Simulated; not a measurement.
How long does CCSD(T) take for C4H5FOSi?

C4H5FOSi (SMILES CC1=C[SiH](F)C1=O) has 12 atoms, and is taken here as neutral and with spin multiplicity 1. A run at the CCSD(T)/def2-SVP level (127 basis functions) finished in 33 s, on 2 threads of an Intel Xeon at 2.7 GHz. Every run below took under a minute.

Neighbour distances include: Si–F 1.63 Å, Si–C 1.87 to 1.95 Å, C–O 1.20 Å, C–C 1.36 to 1.52 Å. Single points, run with an electronic-structure code. Each run used 2 threads of an Intel Xeon at 2.7 GHz.

Method   Basis                       Energy (hartree)  Correlation energy (hartree)  Wall time  Notes
MP2      def2-TZVPP (298 functions)  −619.01320        −1.22354                      17 s       11 frozen orbitals
CCSD(T)  def2-SVP (127 functions)    −618.34466        −1.05552                      33 s       11 frozen orbitals

No ratio is drawn from the two times, since the runs differ in settings.

Another geometry was used too. Neighbour distances include: Si–F 1.61 Å, Si–C 1.89 to 1.95 Å, C–O 1.20 Å, C–C 1.35 to 1.49 Å. Single point, computed with an electronic-structure code. Settings: def2-SVP (127 functions); no search from other starts. r²SCAN-D4 took 2.9 s on 2 threads of an Intel Xeon at 2.7 GHz. Result: energy −619.47100 hartree.

The CCSD(T)/def2-SVP run was launched with:
    dft run input.yaml --threads 2 --pin off --max-ram 4350MiB --events-out events.jsonl --progress --plain --runs-dir runs

Each time is the wall time of a single run on a shared host, where other jobs can slow it. The program was a development build of December 2026, and later builds may differ in speed. Unless noted, its times include a search for a lower state from other starts. The results hold for the settings shown, and need not be converged.
